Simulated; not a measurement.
# What HF and r²SCAN cost for C3H2AlMg

C3H2AlMg has 7 atoms, and is taken here with a charge of −1 and with spin multiplicity 1. A run at the r²SCAN-D4/def2-SVPD level (121 basis functions) needed 2.3 s, on 2 threads of an Arm Neoverse V2.

Neighbour distances include: Mg–Al 2.60 Å, Al–C 1.96 to 2.39 Å, Mg–C 2.10 to 2.43 Å, C–C 1.26 to 1.40 Å. No bond of normal length joins C3HAlMg and H, which come within 1.94 Å. Single points, computed with an electronic-structure code. Each one ran with 2 threads of an Arm Neoverse V2.

| Method | Basis | Energy (hartree) | Wall time | Notes |
| --- | --- | --- | --- | --- |
| r²SCAN-D4 | def2-SVPD (121 functions) | −557.55195 | 2.3 s | no search from other starts |
| HF | STO-3G (35 functions) | −548.97934 | 0.12 s |  |

No ratio is drawn from the two times, since the runs differ in settings.

The r²SCAN-D4/def2-SVPD run was launched with `dft run input.yaml --threads 2 --pin off --max-ram 4350MiB --events-out events.jsonl --progress --plain --runs-dir runs`.

Each time is the wall time of a single run on a shared host, where other jobs can slow it. The program was a development build of December 2026, and later builds may differ in speed. Unless noted, its times include a search for a lower state from other starts. Results belong to these settings; their convergence is not shown here.
